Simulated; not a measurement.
C3H5NOS at 3 levels of theory: results, times and hardware

C3H5NOS (SMILES C=NC(=O)CS) has 11 atoms, and is taken here as neutral and with spin multiplicity 1. A run at the CCSD(T)/def2-SVP level (113 basis functions) needed 30 s, on 2 threads of an Intel Xeon at 2.5 GHz (Skylake/Cascade Lake).

Neighbour distances include: C–S 1.81 Å, C–O 1.21 Å, C–N 1.27 to 1.40 Å, C–C 1.52 Å. Single points, computed with an electronic-structure code. Each run used 2 threads of an Intel Xeon at 2.5 GHz (Skylake/Cascade Lake).

Method   Basis                       Energy (hartree)  Correlation energy (hartree)  Wall time  Notes
MP2      def2-TZVPP (267 functions)  −644.52493        −1.08558                      23 s       10 frozen orbitals
CCSD(T)  def2-SVP (113 functions)    −643.96568        −0.95132                      30 s       10 frozen orbitals

No cost ratio is given, since the runs differ in settings.

Another geometry was used too. Neighbour distances include: C–S 1.82 Å, C–O 1.21 Å, C–N 1.25 to 1.35 Å, C–C 1.53 Å. Single point, computed with an electronic-structure code. Settings: def2-SVP (113 functions); no search from other starts. r²SCAN-D4 took 1.6 s on 2 threads of an Intel Xeon. Result: energy −644.98852 hartree.

The CCSD(T)/def2-SVP run was launched with:
    dft run input.yaml --threads 2 --pin off --max-ram 5220MiB --events-out events.jsonl --progress --plain --runs-dir runs

Each time is the wall time of a single run on a host shared with other jobs, which makes it rough. The program was a development build of December 2026, and later builds may differ in speed. Unless noted, its times include a search for a lower state from other starts. Results belong to these settings; their convergence is not shown here.
